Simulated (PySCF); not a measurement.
# The cost of calculations on LuH18O9

LuH18O9 has 28 atoms, and is taken here with a charge of +3 and with spin multiplicity 1. A run at the r²SCAN level (249 basis functions) needed 84 s in PySCF, on 4 threads of an Intel Xeon Platinum 8259CL (Cascade Lake), building on an earlier run.

Neighbour distances: Lu–O 2.38 to 2.46 Å, O–H 0.97 Å. Single points with forces, run with PySCF 2.14.0. Settings: Lu lcecp-1-SVP with ECP60, O def2-SVP, H def2-SVP (249 functions); density fitting; 14 f electrons in the core, outside the multiplicity; started from an earlier run. Each run used 4 threads of an Intel Xeon Platinum 8259CL (Cascade Lake).
- BP86: 54 s; energy −726.68212 hartree, HOMO–LUMO gap 6.76 eV
- PBE: 59 s; energy −725.89104 hartree, HOMO–LUMO gap 6.50 eV
- r²SCAN: 84 s; energy −726.32189 hartree, HOMO–LUMO gap 7.70 eV
- HF: 22 s; energy −722.69325 hartree, HOMO–LUMO gap 17.18 eV

No ratio to PBE is drawn for r²SCAN, because of a start from an earlier run.

The r²SCAN run was launched with `OMP_NUM_THREADS=4 python run.py`.

Times are wall-clock times, each measured once on a host shared with other jobs, which makes it rough. The results hold for the settings shown, and need not be converged.
